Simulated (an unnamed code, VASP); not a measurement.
# Timings for LaRu3B2: PBE and PBE0

The system is a crystal of composition LaRu3B2. A run at the PBE0 level (6 atoms, 2×2×4 k mesh) finished in 37 min in VASP, with 4 MPI ranks on an AMD EPYC 7R13 (Zen 3).

Cell: 6 atoms, space group P6/mmm, edges of 5.604, 5.604 and 3.005 Å, angles of 90°, 90° and 120°, 13.62 Å³ per atom. Single point with forces, stress, populations and fields on a grid, computed with VASP 6.6.1. Settings: plane waves to 420 eV with PAW (B, La, Ru_pv); a 2×2×4 k mesh; spin-polarised. PBE0 took 37 min with 4 MPI ranks on an AMD EPYC 7R13 (Zen 3). Result: no gap, pressure −7.4 GPa.

The time of PBE0 includes a first step with PBE, which took 52 s.

Starting cell: 6 atoms, space group P6/mmm, edges of 5.605, 5.605 and 3.006 Å, angles of 90°, 90° and 120°, 13.63 Å³ per atom. Relaxation of cell and atoms, computed with the unnamed code. Settings: plane waves to 420 eV with PAW; a 12×12×12 k mesh; no spin polarisation; PBE. Result: relaxed volume 13.72 Å³/atom, no gap.

Each step of the PBE0 run was launched with `mpirun -np 4 vasp_std > vasp.out`.

Each time is the wall time of a single run on a host shared with other jobs, which makes it rough. The unnamed code was a development build of December 2026. The 2×2×4 mesh is coarse, and a denser one would cost more. Results belong to these settings; their convergence is not shown here.
